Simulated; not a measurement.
# The cost of calculations on GaHO

GaHO has 3 atoms, and is taken here as neutral and with spin multiplicity 1. A run at the CCSDT(Q)/cc-pVTZ level (87 basis functions) took 14 s, on one NVIDIA H100 GPU and 2 threads of an AMD EPYC 7R13 (Zen 3). Every run below took under a minute.

Neighbour distances: Ga–O 1.84 Å, Ga–H 1.61 Å. Single points, computed with an electronic-structure code.

| Method | Basis | Energy (hartree) | Correlation energy (hartree) | Dipole (D) | Wall time | Hardware | Notes |
| --- | --- | --- | --- | --- | --- | --- | --- |
| LDA | cc-pVTZ (87 functions) | −1997.08799 | – | – | 4.1 s | 1 thread, AMD EPYC 7R13 (Zen 3) | unrestricted |
| PBE | cc-pVTZ (87 functions) | −2000.29449 | – | – | 11 s | 1 thread, AMD EPYC 7R13 (Zen 3) | unrestricted |
| r²SCAN | cc-pVTZ (87 functions) | −2000.61035 | – | 3.47 | 17 s | 1 thread, AMD EPYC 7R13 (Zen 3) | unrestricted; also forces |
| HF | cc-pVTZ (87 functions) | −1998.70347 | – | – | 8.5 s | 1 thread, AMD EPYC 7R13 (Zen 3) | unrestricted |
| B3LYP | cc-pVTZ (87 functions) | −2000.70922 | – | – | 9.0 s | 1 thread, AMD EPYC 7R13 (Zen 3) | unrestricted |
| PBE0 | cc-pVTZ (87 functions) | −2000.31776 | – | 3.46 | 10 s | 1 thread, AMD EPYC 7R13 (Zen 3) | unrestricted; also forces |
| ωB97M-V | cc-pVTZ (87 functions) | −2000.52239 | – | 3.48 | 31 s | 1 thread, AMD EPYC 7R13 (Zen 3) | unrestricted; also forces |
| B2PLYP | cc-pVTZ (87 functions) | −2000.18902 | – | – | 14 s | 1 thread, AMD EPYC 7R13 (Zen 3) | 15 frozen orbitals; unrestricted |
| RPA@PBE | cc-pVTZ (87 functions) | −1999.13712 | −0.54630 | – | 13 s | 1 thread, AMD EPYC 7R13 (Zen 3) | 15 frozen orbitals; unrestricted |
| CCSD(T) | def2-TZVPP (93 functions) | −1998.97013 | −0.37271 | – | 3.6 s | 1 thread, AMD EPYC 7R13 (Zen 3) | 15 frozen orbitals |
| CCSD(T) | def2-QZVPP (176 functions) | −1999.03547 | −0.39305 | – | 6.0 s | 1 × NVIDIA H100 + 2 threads, AMD EPYC 7R13 (Zen 3) | 15 frozen orbitals |
| CCSDT(Q) | cc-pVTZ (87 functions) | −1999.00902 | −0.37835 | – | 14 s | 1 × NVIDIA H100 + 2 threads, AMD EPYC 7R13 (Zen 3) | 15 frozen orbitals |
| CCSDTQ | cc-pVDZ (46 functions) | −1998.84968 | −0.31663 | – | 30 s | 1 × NVIDIA H100 + 2 threads, AMD EPYC 7R13 (Zen 3) | 15 frozen orbitals |

No ratio to PBE/cc-pVTZ is drawn for the higher levels, because of different hardware or settings or searches for a lower state. ⟨S²⟩ of the unrestricted determinant reaches 0.96, against 0.00 for a pure spin state. The T1 diagnostic reaches 0.070, so coupled cluster is less dependable here than usual. A busy host probably lengthened the run of CCSDTQ/cc-pVDZ.

Another geometry was used too. Neighbour distances: Ga–O 1.64 Å, Ga–H 1.52 Å. Single points, computed with an electronic-structure code. Each run used 2 threads of an Intel Xeon Platinum 8259CL (Cascade Lake).

| Method | Basis | Energy (hartree) | Correlation energy (hartree) | Wall time | Notes |
| --- | --- | --- | --- | --- | --- |
| PBE-D4 | def2-TZVPP (93 functions) | −2000.31663 | – | 0.65 s |  |
| MP2 | def2-QZVPP (176 functions) | −1999.46396 | −0.74995 | 4.1 s | 10 frozen orbitals |

No ratio is drawn from the two times, since the runs differ in settings.

The CCSDT(Q)/cc-pVTZ run was launched with `dft run in.yaml --threads 2 --pin off --events-out ev --progress --plain --max-ram 24576MiB --backend cuda --devices 0, --max-vram 18GiB`.

Each time is the wall time of a single run on a host shared with other jobs, which makes it rough. Other jobs may have used the GPU too. The program was a development build of December 2026, and later builds may differ in speed. Unless noted, its times include a search for a lower state from other starts. The results hold for the settings shown, and need not be converged.
